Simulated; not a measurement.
# C6H4FN: results and run times by method

C6H4FN (SMILES C#Cc1ccc(F)[nH]1) has 12 atoms, and is taken here as neutral and with spin multiplicity 1. A run at the CCSD(T)/def2-SVP level (132 basis functions) needed 28 s, on 2 threads of an Intel Xeon Platinum 8488C (Sapphire Rapids). Every run below took under a minute.

Neighbour distances include: C–F 1.33 Å, C–N 1.36 to 1.39 Å, C–C 1.22 to 1.42 Å, N–H 1.01 Å. Single points, run with an electronic-structure code. Each run used 2 threads of an Intel Xeon Platinum 8488C (Sapphire Rapids).

| Method | Basis | Energy (hartree) | Correlation energy (hartree) | HOMO–LUMO gap (eV) | Dipole (D) | Wall time | Notes |
| --- | --- | --- | --- | --- | --- | --- | --- |
| PBE0 | def2-SVPD (195 functions) | −384.86179 | – | 5.67 | 0.90 | 5.7 s | also forces |
| MP2 | def2-TZVPP (304 functions) | −384.85515 | −1.37371 | – | – | 15 s | 8 frozen orbitals |
| CCSD(T) | def2-SVP (132 functions) | −384.23096 | −1.18851 | – | – | 28 s | 8 frozen orbitals |

No ratio to PBE0/def2-SVPD is drawn for MP2/def2-TZVPP or CCSD(T)/def2-SVP, since the runs differ in settings.

Another geometry was used too. Neighbour distances include: C–F 1.34 Å, C–N 1.35 to 1.37 Å, C–C 1.20 to 1.41 Å, N–H 1.01 Å. Single point, run with an electronic-structure code. Settings: def2-SVP (132 functions); no search from other starts. r²SCAN-D4 took 2.2 s on 2 threads of an Intel Xeon Platinum 8488C (Sapphire Rapids). Result: energy −385.06061 hartree, HOMO–LUMO gap 4.30 eV.

The CCSD(T)/def2-SVP run was launched with `dft run input.yaml --threads 2 --pin off --max-ram 5220MiB --events-out events.jsonl --progress --plain --runs-dir runs`.

Times are wall-clock times, each measured once on a shared host, where other jobs can slow it. The times of the program are those of a development build of December 2026. Unless noted, its times include a search for a lower state from other starts. Results belong to these settings; their convergence is not shown here.
